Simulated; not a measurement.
# Timings for LiAl15O23: r²SCAN and HSE06

The system is a supercell of composition LiAl15O23. A run at the HSE06 level (39 atoms, 1×1×1 shifted k mesh) took 12 s, on one NVIDIA H100 GPU and 4 threads of an AMD EPYC 7R13 (Zen 3). Every run below took under a minute.

Cell: 39 atoms, edges of 5.139, 10.279 and 10.279 Å, angles of 55.3°, 8.78 Å³ per atom. Single points with forces, populations and analysis of states, computed with an electronic-structure code. Settings: a 1×1×1 shifted k mesh; no spin polarisation; symmetry off.

| Method | Basis | Gap (eV) | Largest force (eV/Å) | Wall time | Hardware |
| --- | --- | --- | --- | --- | --- |
| r²SCAN | PAW, 500 eV | 4.04 | 0.185 | 11 s | 4 threads, AMD EPYC 7R13 (Zen 3) |
| HSE06 | PAW, 420 eV | 5.21 | 0.327 | 12 s | 1 × NVIDIA H100 + 4 threads, AMD EPYC 7R13 (Zen 3) |

No cost ratio is given, since the runs differ in hardware and settings.

The HSE06 run was launched with `dft run in.yaml --threads 4 --pin off --max-ram 42750MiB --runs-dir r --events-out ev --progress --plain --backend cuda --devices 0, --max-vram 37GiB`.

Each time is the wall time of a single run on a shared host, where other jobs can slow it. Other jobs may have used the GPU too. The program was a development build of December 2026, and later builds may differ in speed. Gaps lie between the cell's highest filled and lowest empty level on the k mesh. The 1×1×1 mesh is coarse, and a denser one would cost more. The results hold for the settings shown, and need not be converged.
